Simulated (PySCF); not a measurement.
# How long does PBE0 take for C4H11NSi?

C4H11NSi (SMILES C[SiH]1CCCN1) has 17 atoms, and is taken here as neutral and with spin multiplicity 1. A TDDFT calculation at the PBE0/def2-SVPD level (212 basis functions) finished in 31 s in PySCF, on 1 thread of an Arm Neoverse V2.

Neighbour distances include: Si–N 1.72 Å, Si–C 1.89 to 1.90 Å, C–N 1.45 Å, C–C 1.53 Å. TDDFT calculations with polarisability, computed with PySCF 2.14.0 (with in-house routines). Settings: density fitting. Each one ran with 1 thread of an Arm Neoverse V2.
- BP86 (Sadlej pVTZ, 251 functions; 1 singlet and 5 triplets; continuum solvent, methanol): 26 s; lowest singlet excitation 4.88 eV, HOMO–LUMO gap 4.90 eV
- PBE0 (def2-SVPD, 212 functions; 6 singlets and 2 triplets): 31 s; lowest singlet excitation 5.89 eV, HOMO–LUMO gap 7.17 eV

No cost ratio is given, since the runs differ in settings.

Each time is the wall time of a single run on a host shared with other jobs, which makes it rough. The results hold for the settings shown, and need not be converged.
